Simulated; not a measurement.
What PBE and r²SCAN cost for LaAuBi2

The system is a crystal of composition LaAuBi2. A relaxation of cell and atoms at the r²SCAN level (8 atoms, 6×6×2 k mesh) needed 27 s, on 8 threads of an Intel Xeon Platinum 8488C (Sapphire Rapids).

Starting cell: 8 atoms, space group P4/nmm, edges of 4.350, 4.350 and 11.334 Å, angles of 90°, 26.81 Å³ per atom. Relaxations of cell and atoms, computed with an electronic-structure code. Settings: a 6×6×2 k mesh; no spin polarisation.

Method  Basis        Relaxed volume (Å³/atom)  Gap (eV)  Wall time  Hardware
PBE     PAW, 420 eV  28.37                     none      31 s       8 threads, Arm Neoverse V1
PBEsol  PAW, 420 eV  26.90                     none      23 s       8 threads, Arm Neoverse V1
r²SCAN  PAW, 500 eV  28.17                     none      27 s       8 threads, Intel Xeon Platinum 8488C (Sapphire Rapids)

No ratio to PBE is drawn for r²SCAN, since the runs differ in hardware and settings.

The r²SCAN run was launched with:
    dft run input.yaml --threads 8 --pin off --max-ram 14336MiB --backend cpu --events-out ev --progress --plain --runs-dir out

Each time is the wall time of a single run on a shared host, where other jobs can slow it. The times of the program are those of a development build of December 2026. The results hold for the settings shown, and need not be converged.
